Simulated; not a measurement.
# Timings for Cu2GeCl4: PBE and r²SCAN

The system is a crystal of composition Cu2GeCl4. A run at the r²SCAN level (7 atoms, 12×12×4 k mesh) finished in 3.0 min, on 1 thread of an Arm Neoverse N1. Every run below took under five minutes.

Cell: 7 atoms, space group P-3m1, edges of 3.900, 3.900 and 14.901 Å, angles of 90°, 90° and 120°, 28.04 Å³ per atom. Single points with forces and stress, run with an electronic-structure code. Settings: no spin polarisation. Hardware for each run: 1 thread of an Arm Neoverse N1.

| Method | Basis | k mesh | Gap (eV) | Pressure (GPa) | Largest force (eV/Å) | Wall time |
| --- | --- | --- | --- | --- | --- | --- |
| PBE | PAW, 420 eV | 6×6×1 | 0.42 | 0.0 | 0.006 | 9.2 s |
| r²SCAN | PAW, 500 eV | 12×12×4 | 0.58 | −1.1 | 0.091 | 3.0 min |

No cost ratio is given, since the runs differ in settings.

The r²SCAN run was launched with `dft run input.yaml --threads 1 --pin off --max-ram 2560MiB --backend cpu --events-out ev --progress --plain --runs-dir out`.

Each time is the wall time of a single run on a shared host, where other jobs can slow it. The program was a development build of December 2026, and later builds may differ in speed. Gaps are read on the k mesh, which can miss the band edges. The results hold for the settings shown, and need not be converged.
